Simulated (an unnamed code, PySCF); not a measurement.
# C4H11ClSi: results and run times by method

C4H11ClSi (SMILES CC(C)(C)[SiH2]Cl) has 17 atoms, and is taken here as neutral and with spin multiplicity 1. An NMR calculation at the PBE0/pcSseg-1 level (171 basis functions) took 17 s in PySCF, on 1 thread of an Intel Xeon Platinum 8581C (Emerald Rapids).

Neighbour distances include: Si–Cl 2.08 Å, Si–C 1.89 Å, C–C 1.53 Å, Si–H 1.49 Å. NMR calculations, run with PySCF 2.14.0 (with in-house routines). Settings: pcSseg-1 (171 functions); density fitting. Each run used 1 thread of an Intel Xeon Platinum 8581C (Emerald Rapids).

| Method | Mean C shielding (ppm) | Mean H shielding (ppm) | HOMO–LUMO gap (eV) | Wall time | Notes |
| --- | --- | --- | --- | --- | --- |
| KT2 | 157.3 | 29.41 | 6.23 | 22 s |  |
| PBE0 | 160.4 | 29.52 | 8.41 | 17 s | continuum solvent, chloroform; also field gradients |

No ratio is drawn from the two times, since the runs differ in settings.

Another geometry was used too. Neighbour distances include: Si–Cl 2.02 Å, Si–C 1.92 Å, C–C 1.53 Å, Si–H 1.46 Å. Single point, computed with the unnamed code. Settings: def2-SVP (147 functions); no search from other starts. r²SCAN-D4 result: energy −908.28754 hartree.

The r²SCAN-D4/def2-SVP run was launched with `dft run input.yaml --threads 2 --pin off --max-ram 4350MiB --events-out events.jsonl --progress --plain --runs-dir runs`.

Each time is the wall time of a single run on a host shared with other jobs, which makes it rough. Results belong to these settings; their convergence is not shown here.
